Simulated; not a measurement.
# C3H8Se2Si: results and run times by method

C3H8Se2Si (SMILES C=C[Se][SiH](C)[SeH]) has 14 atoms, and is taken here as neutral and with spin multiplicity 3, which need not be its ground state. A run at the PBE0/def2-SVPD level (230 basis functions) took 26 s, on 4 threads of an Arm Neoverse V1. Every run below took under a minute.

Neighbour distances include: Si–Se 2.30 to 2.31 Å, C–Se 1.92 Å, Si–C 1.88 Å, C–C 1.33 Å. Single point, computed with an electronic-structure code. Settings: def2-SVPD (230 functions); unrestricted. PBE0 took 26 s on 4 threads of an Arm Neoverse V1. Result: energy −5210.04576 hartree.

Another geometry was used too. Neighbour distances include: Si–Se 2.30 to 2.32 Å, C–Se 1.91 Å, Si–C 1.90 Å, C–C 1.32 Å. Single point, computed with an electronic-structure code. Settings: def2-SVP (164 functions); unrestricted; no search from other starts. r²SCAN-D4 took 8.1 s on 4 threads of an Arm Neoverse V1. Result: energy −5210.75751 hartree.

The PBE0/def2-SVPD run was launched with `dft run input.yaml --threads 4 --pin off --max-ram 7830MiB --events-out events.jsonl --progress --plain --runs-dir runs`.

Each time is the wall time of a single run on a shared host, where other jobs can slow it. The program was a development build of December 2026, and later builds may differ in speed. Unless noted, its times include a search for a lower state from other starts. The results hold for the settings shown, and need not be converged.
